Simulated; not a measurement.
# What r²SCAN and CCSD(T) cost for CH4Si2

CH4Si2 (SMILES [CH2][SiH]=[SiH-]) has 7 atoms, and is taken here with a charge of −1 and with spin multiplicity 2. A run at the CCSD(T)/def2-SVPD level (100 basis functions) needed 9.9 s, on 2 threads of an Arm Neoverse V2.

Neighbour distances: Si–Si 2.29 Å, Si–C 1.76 Å, Si–H 1.52 to 1.55 Å, C–H 1.10 Å. Single points, computed with an electronic-structure code. Settings: unrestricted. Hardware for each run: 2 threads of an Arm Neoverse V2.

| Method | Basis | Energy (hartree) | Correlation energy (hartree) | Wall time | Notes |
| --- | --- | --- | --- | --- | --- |
| MP2 | def2-TZVPPD (201 functions) | −618.41918 | −0.39455 | 4.8 s | 11 frozen orbitals |
| CCSD(T) | def2-SVPD (100 functions) | −618.18578 | −0.40495 | 9.9 s | 11 frozen orbitals |

No cost ratio is given, since the runs differ in settings. ⟨S²⟩ of the unrestricted determinant reaches 1.01, against 0.75 for a pure spin state.

Another geometry was used too. Neighbour distances: Si–Si 2.19 Å, Si–C 1.77 Å, Si–H 1.52 Å, C–H 1.08 Å. Single point, computed with an electronic-structure code. Settings: def2-SVPD (100 functions); unrestricted; no search from other starts. r²SCAN-D4 took 2.5 s on 2 threads of an Arm Neoverse V2. Result: energy −619.15933 hartree.

The CCSD(T)/def2-SVPD run was launched with `dft run input.yaml --threads 2 --pin off --max-ram 4350MiB --events-out events.jsonl --progress --plain --runs-dir runs`.

Times are wall-clock times, each measured once on a shared host, where other jobs can slow it. The times of the program are those of a development build of December 2026. Unless noted, its times include a search for a lower state from other starts. Results belong to these settings; their convergence is not shown here.
